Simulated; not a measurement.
# SnSiNCl: results and run times by method

SnSiNCl (SMILES N#[Si][Sn][Cl]) has 4 atoms, and is taken here as neutral and with spin multiplicity 3, which need not be its ground state. A run at the r²SCAN-D4/def2-SVP level (76 basis functions) needed 3.6 s, on 1 thread of an Intel Xeon 6975P-C (Granite Rapids). Every run below took under a minute.

Neighbour distances: Sn–Cl 2.40 Å, Sn–Si 2.54 Å, Si–N 1.58 Å. Single points, computed with an electronic-structure code. Settings: unrestricted. Hardware for each run: 1 thread of an Intel Xeon 6975P-C (Granite Rapids).
- r²SCAN-D4 (def2-SVP, 76 functions; no search from other starts; core potential): 3.6 s; energy −1018.37184 hartree
- HF (STO-3G, 50 functions): 9.9 s; energy −6757.16163 hartree

No ratio is drawn from the two times, since the runs differ in settings. ⟨S²⟩ of the unrestricted determinant reaches 3.18, against 2.00 for a pure spin state.

The r²SCAN-D4/def2-SVP run was launched with `dft run input.yaml --threads 1 --pin off --max-ram 2610MiB --events-out events.jsonl --progress --plain --runs-dir runs`.

Times are wall-clock times, each measured once on a shared host, where other jobs can slow it. The program was a development build of December 2026, and later builds may differ in speed. Unless noted, its times include a search for a lower state from other starts. The results hold for the settings shown, and need not be converged.
